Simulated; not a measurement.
AlPH6O3: results and run times by method

AlPH6O3 has 11 atoms, and is taken here as neutral and with spin multiplicity 1. A run at the CCSD(T)/def2-SVP level (108 basis functions) finished in 5.4 s, on 2 threads of an Intel Xeon 6975P-C (Granite Rapids). Every run below took under ten seconds.

Neighbour distances include: Al–P 2.84 Å, P–O 1.54 Å, Al–O 1.73 to 1.88 Å, P–H 1.41 to 1.42 Å. Single points, run with an electronic-structure code. Hardware for each run: 2 threads of an Intel Xeon 6975P-C (Granite Rapids).

Method   Basis                       Energy (hartree)  Correlation energy (hartree)  Wall time  Notes
MP2      def2-TZVPP (261 functions)  −812.00447        −0.98027                      4.2 s      13 frozen orbitals
CCSD(T)  def2-SVP (108 functions)    −811.33281        −0.81961                      5.4 s      13 frozen orbitals

No cost ratio is given, since the runs differ in settings.

Another geometry was used too. Neighbour distances include: Al–P 2.77 Å, P–O 1.49 Å, Al–O 1.64 to 1.96 Å, P–H 1.37 to 1.40 Å. Single point, computed with an electronic-structure code. Settings: def2-SVP (108 functions); no search from other starts. r²SCAN-D4 took 1.0 s on 2 threads of an Intel Xeon 6975P-C (Granite Rapids). Result: energy −812.65319 hartree, HOMO–LUMO gap 6.28 eV.

The CCSD(T)/def2-SVP run was launched with:
    dft run input.yaml --threads 2 --pin off --max-ram 5220MiB --events-out events.jsonl --progress --plain --runs-dir runs

Times are wall-clock times, each measured once on a shared host, where other jobs can slow it. The times of the program are those of a development build of December 2026. Unless noted, its times include a search for a lower state from other starts. The results hold for the settings shown, and need not be converged.
